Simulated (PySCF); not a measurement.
# C7H11P at 2 levels of theory: results, times and hardware

C7H11P (SMILES C=CCP1C=CCC1) has 19 atoms, and is taken here as neutral and with spin multiplicity 1. An NMR calculation at the PBE0/pcSseg-1 level (198 basis functions) needed 32 s in PySCF, on 1 thread of an Intel Xeon Platinum 8488C (Sapphire Rapids).

Neighbour distances: C–P 1.82 to 1.89 Å, C–C 1.32 to 1.53 Å, C–H 1.08 to 1.09 Å. NMR calculations, run with PySCF 2.14.0 (with in-house routines). Settings: pcSseg-1 (198 functions); density fitting.

| Method | Mean C shielding (ppm) | Mean H shielding (ppm) | HOMO–LUMO gap (eV) | Wall time | Hardware | Notes |
| --- | --- | --- | --- | --- | --- | --- |
| B97-2 | 94.7 | 27.93 | 5.73 | 33 s | 1 thread, AMD EPYC 9R14 (Zen 4) | also fields on a grid |
| PBE0 | 93.4 | 27.80 | 6.00 | 32 s | 1 thread, Intel Xeon Platinum 8488C (Sapphire Rapids) | also field gradients |

No cost ratio is given, since the runs differ in hardware and settings.

Each time is the wall time of a single run on a host shared with other jobs, which makes it rough. The results hold for the settings shown, and need not be converged.
